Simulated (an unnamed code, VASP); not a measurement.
What r²SCAN cost for Cs2C3

The system is a crystal of composition Cs2C3. A run at the r²SCAN level (10 atoms, 3×3×3 k mesh) needed 21 s in the unnamed code, on 1 thread of an Arm Neoverse V2.

Cell: 10 atoms, space group Fmmm, edges of 6.085, 6.085 and 7.528 Å, angles of 68.5°, 68.5° and 95.4°, 23.29 Å³ per atom. Single point with forces and stress, computed with VASP 6.6.1. Settings: plane waves to 600 eV with PAW (C, Cs_sv); a 4×4×4 k mesh; no spin polarisation; PBEsol. Result: gap 0.17 eV, pressure 0.2 GPa, largest force 0.080 eV/Å.

Another cell: 10 atoms, space group Fmmm, edges of 6.423, 6.423 and 8.290 Å, angles of 68.5°, 68.5° and 93.2°, 28.90 Å³ per atom. Single point with forces and stress, computed with the unnamed code. Settings: plane waves to 500 eV with PAW; a 3×3×3 k mesh; no spin polarisation. r²SCAN took 21 s on 1 thread of an Arm Neoverse V2. Result: no gap, pressure −9.2 GPa, largest force 4.133 eV/Å.

The forces show that the atoms are well away from equilibrium.

The r²SCAN run was launched with:
    dft run input.yaml --threads 1 --pin off --max-ram 2560MiB --backend cpu --events-out ev --progress --plain --runs-dir out

Each time is the wall time of a single run on a host shared with other jobs, which makes it rough. The times of the unnamed code are those of a development build of December 2026. Gaps are read on the k mesh, which can miss the band edges. Results belong to these settings; their convergence is not shown here.
